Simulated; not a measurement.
# SiNH6OCl at 12 levels of theory: results, times and hardware

SiNH6OCl has 10 atoms, and is taken here as neutral and with spin multiplicity 1. A run at the CCSD(T)/def2-TZVPP level (230 basis functions) took 62 s, on 4 threads of an Arm Neoverse V2. Every run below took under five minutes.

Neighbour distances include: Si–Cl 2.10 Å, Si–O 1.67 Å, Si–N 2.17 Å, Si–H 1.49 to 1.50 Å. The geometry need not be a minimum. Single points, run with an electronic-structure code. Each run used 4 threads of an Arm Neoverse V2.

| Method | Basis | Energy (hartree) | Correlation energy (hartree) | HOMO–LUMO gap (eV) | Wall time | Notes |
| --- | --- | --- | --- | --- | --- | --- |
| BLYP-D4 | def2-TZVPP (230 functions) | −883.42768 | – | – | 1.4 s |  |
| PBE-D4 | def2-TZVPP (230 functions) | −882.97431 | – | – | 1.4 s |  |
| B97M-V | def2-TZVPP (230 functions) | −883.23706 | – | – | 6.0 s |  |
| r²SCAN-D4 | def2-TZVPP (230 functions) | −883.33951 | – | – | 2.7 s |  |
| HF | STO-3G (34 functions) | −871.28583 | – | – | 0.10 s |  |
| B3LYP-D4 | def2-TZVPP (230 functions) | −883.51435 | – | – | 1.6 s |  |
| PBE0-D4 | def2-TZVPP (230 functions) | −883.04698 | – | 7.97 | 1.9 s |  |
| ωB97M-V | def2-TZVPP (230 functions) | −883.36485 | – | – | 5.5 s |  |
| B2PLYP | def2-TZVPP (230 functions) | −883.11654 | – | – | 3.3 s | 12 frozen orbitals |
| MP2 | def2-QZVPP (434 functions) | −882.31834 | −0.87130 | – | 12 s | 12 frozen orbitals |
| RPA@PBE | def2-TZVPP (230 functions) | −882.68186 | −1.31531 | – | 3.1 s | 12 frozen orbitals |
| CCSD(T) | def2-TZVPP (230 functions) | −882.29574 | −0.87729 | – | 62 s | 12 frozen orbitals |

With matching settings and hardware, B2PLYP/def2-TZVPP took about 2.4 times as long as PBE-D4/def2-TZVPP, RPA@PBE/def2-TZVPP about 2.3 times and CCSD(T)/def2-TZVPP about 46 times. No ratio to PBE-D4/def2-TZVPP is drawn for MP2/def2-QZVPP, since the runs differ in settings.

The CCSD(T)/def2-TZVPP run was launched with `dft run in.yaml --threads 4 --pin off --events-out ev --progress --plain --max-ram 9574MiB`.

Times are wall-clock times, each measured once on a shared host, where other jobs can slow it. The program was a development build of December 2026, and later builds may differ in speed. Unless noted, its times include a search for a lower state from other starts. The results hold for the settings shown, and need not be converged.
